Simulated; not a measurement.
# The cost of calculations on TlGeCl3

The system is a crystal of composition TlGeCl3. A relaxation of cell and atoms at the r²SCAN+rVV10 level (10 atoms, 4×4×4 k mesh) finished in 35 s, on 4 threads of an Intel Xeon Platinum 8259CL (Cascade Lake). Every run below took under a minute.

Starting cell: 10 atoms, space group Pm-3m, edges of 7.266 Å, angles of 60°, 27.13 Å³ per atom. Relaxation of cell and atoms, run with an electronic-structure code. Settings: plane waves to 500 eV with PAW; a 4×4×4 k mesh; no spin polarisation. r²SCAN+rVV10 took 35 s on 4 threads of an Intel Xeon Platinum 8259CL (Cascade Lake). Result: relaxed volume 27.34 Å³/atom, gap 0.61 eV.

Starting cell: 10 atoms, space group Fm-3m, edges of 7.531 Å, angles of 60°, 30.21 Å³ per atom. Relaxation of cell and atoms, run with an electronic-structure code. Settings: plane waves to 420 eV with PAW; a 4×4×4 k mesh; no spin polarisation. PBEsol took 16 s on 4 threads of an Intel Xeon Platinum 8259CL (Cascade Lake). Result: relaxed volume 27.13 Å³/atom, gap 0.40 eV.

The r²SCAN+rVV10 run was launched with `dft run input.yaml --threads 4 --pin off --max-ram 4608MiB --backend cpu --events-out ev --progress --plain --runs-dir out`.

Each time is the wall time of a single run on a shared host, where other jobs can slow it. The program was a development build of December 2026, and later builds may differ in speed. Gaps are read on the k mesh, which can miss the band edges. Results belong to these settings; their convergence is not shown here.
